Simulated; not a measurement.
# How long does r²SCAN take for C3H4CaLi?

C3H4CaLi has 9 atoms, and is taken here as neutral and with spin multiplicity 2. A run at the r²SCAN-D4/def2-SVP level (95 basis functions) took 6.9 s, on 2 threads of an Arm Neoverse V1. Every run below took under ten seconds.

Neighbour distances include: Ca–C 2.30 to 3.15 Å, Li–Ca 2.91 Å, C–C 1.37 to 1.39 Å, Li–C 2.21 to 2.31 Å. Single points, computed with an electronic-structure code. Settings: unrestricted. Each run used 2 threads of an Arm Neoverse V1.

| Method | Basis | Energy (hartree) | Wall time | Notes |
| --- | --- | --- | --- | --- |
| r²SCAN-D4 | def2-SVP (95 functions) | −801.34948 | 6.9 s | no search from other starts |
| HF | STO-3G (37 functions) | −791.68599 | 0.68 s |  |

No ratio is drawn from the two times, since the runs differ in settings. ⟨S²⟩ of the unrestricted determinant reaches 1.91, against 0.75 for a pure spin state.

The r²SCAN-D4/def2-SVP run was launched with `dft run input.yaml --threads 2 --pin off --max-ram 4350MiB --events-out events.jsonl --progress --plain --runs-dir runs`.

Times are wall-clock times, each measured once on a shared host, where other jobs can slow it. The times of the program are those of a development build of December 2026. Unless noted, its times include a search for a lower state from other starts. The results hold for the settings shown, and need not be converged.
